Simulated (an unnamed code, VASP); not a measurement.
MgCdSe2 at 2 levels of theory: results, times and hardware

The system is a crystal of composition MgCdSe2. A relaxation of cell and atoms at the r²SCAN+rVV10 level (8 atoms, 6×6×6 k mesh) took 62 s in the unnamed code, on 4 threads of an Arm Neoverse V2.

Starting cell: 8 atoms, space group I4/mcm, edges of 6.055 Å, angles of 108.1°, 108.1° and 112.2°, 21.32 Å³ per atom. Relaxation of cell and atoms, run with the unnamed code. Further output: fields on a grid. Settings: plane waves to 500 eV with PAW; a 6×6×6 k mesh; no spin polarisation. r²SCAN+rVV10 took 62 s on 4 threads of an Arm Neoverse V2. Result: relaxed volume 21.67 Å³/atom, gap 0.38 eV.

The cell is the same as at the start above. Single point with forces and stress, run with VASP 6.6.1. Settings: plane waves to 600 eV with PAW (Cd, Mg, Se); a 4×4×4 k mesh; no spin polarisation; PBEsol with 1 MPI rank on an AMD EPYC (Zen 5). Result: gap 0.12 eV, pressure 0.2 GPa, largest force 0.050 eV/Å.

The r²SCAN+rVV10 run was launched with:
    dft run input.yaml --threads 4 --pin off --max-ram 4608MiB --backend cpu --events-out ev --progress --plain --runs-dir out

Each time is the wall time of a single run on a host shared with other jobs, which makes it rough. The times of the unnamed code are those of a development build of December 2026. Gaps are read on the k mesh, which can miss the band edges. The results hold for the settings shown, and need not be converged.
